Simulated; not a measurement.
# What LDA and CCSD(T) cost for C4H8S

C4H8S (SMILES C=C(S)CC) has 13 atoms, and is taken here as neutral and with spin multiplicity 1. A run at the CCSD(T)/def2-TZVPP level (278 basis functions) needed 4.1 min, on 4 threads of an Arm Neoverse V1. Every run below took under five minutes.

Neighbour distances: C–S 1.77 Å, C–C 1.33 to 1.52 Å, S–H 1.34 Å, C–H 1.08 to 1.10 Å. Single points, run with an electronic-structure code. Hardware for each run: 4 threads of an Arm Neoverse V1.

| Method | Basis | Energy (hartree) | Correlation energy (hartree) | HOMO–LUMO gap (eV) | Dipole (D) | Wall time | Notes |
| --- | --- | --- | --- | --- | --- | --- | --- |
| LDA | def2-TZVPP (278 functions) | −552.62121 | – | 4.36 | – | 1.4 s |  |
| revPBE-D4 | def2-TZVPP (278 functions) | −555.39697 | – | 4.44 | – | 2.3 s |  |
| B97M-V | def2-TZVPP (278 functions) | −555.38898 | – | 4.92 | – | 13 s |  |
| r²SCAN-D4 | def2-TZVPP (278 functions) | −555.35914 | – | 4.84 | 1.53 | 5.5 s | also forces |
| BHLYP-D4 | def2-TZVPP (278 functions) | −555.39001 | – | 8.45 | – | 4.0 s |  |
| HSE06-D4 | def2-TZVPP (278 functions) | −555.13926 | – | 5.70 | – | 4.2 s |  |
| PBE0-D4 | def2-TZVPP (278 functions) | −555.15716 | – | 6.48 | – | 3.9 s |  |
| PBE-QIDH | def2-TZVPP (278 functions) | −555.04020 | – | – | – | 7.5 s | 9 frozen orbitals |
| MP2 | def2-QZVPP (538 functions) | −554.64327 | −0.91543 | – | – | 31 s | 9 frozen orbitals |
| RPA@PBE | def2-TZVPP (278 functions) | −555.09689 | −1.43942 | – | – | 7.0 s | 9 frozen orbitals |
| CCSD(T) | def2-TZVPP (278 functions) | −554.66115 | −0.95180 | – | – | 4.1 min | 9 frozen orbitals |

At the same numerical settings on the same kind of machine, PBE-QIDH/def2-TZVPP took about 5.2 times as long as LDA/def2-TZVPP, RPA@PBE/def2-TZVPP about 4.8 times and CCSD(T)/def2-TZVPP about 170 times. No ratio to LDA/def2-TZVPP is drawn for r²SCAN-D4/def2-TZVPP or MP2/def2-QZVPP, since the runs differ in settings.

The CCSD(T)/def2-TZVPP run was launched with `dft run in.yaml --threads 4 --pin off --events-out ev --progress --plain --max-ram 10444MiB`.

Each time is the wall time of a single run on a host shared with other jobs, which makes it rough. The times of the program are those of a development build of December 2026. Unless noted, its times include a search for a lower state from other starts. The results hold for the settings shown, and need not be converged.
